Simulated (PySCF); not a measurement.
# How long does PBE0 take for C3H10Si3?

C3H10Si3 (SMILES C#C[SiH2]C([SiH3])[SiH3]) has 16 atoms, and is taken here as neutral and with spin multiplicity 1. An NMR calculation at the PBE0/pcSseg-1 level (173 basis functions) finished in 90 s in PySCF, on 1 thread of an Intel Xeon at 2.5 GHz. Every run below took under five minutes.

Neighbour distances: Si–C 1.84 to 1.89 Å, C–C 1.22 Å, Si–H 1.49 to 1.50 Å, C–H 1.08 to 1.11 Å. NMR calculations, run with PySCF 2.14.0 (with in-house routines). Settings: pcSseg-1 (173 functions); density fitting. Hardware for each run: 1 thread of an Intel Xeon at 2.5 GHz.
- PBE0 (also field gradients and fields on a grid): 90 s; mean C shielding 127.1 ppm, mean H shielding 27.77 ppm, HOMO–LUMO gap 7.86 eV
- ωB97X-D: 82 s; mean C shielding 127.4 ppm, mean H shielding 27.94 ppm, HOMO–LUMO gap 11.48 eV

No ratio is drawn from the two times, since the runs differ in settings.

Times are wall-clock times, each measured once on a host shared with other jobs, which makes it rough. The results hold for the settings shown, and need not be converged.
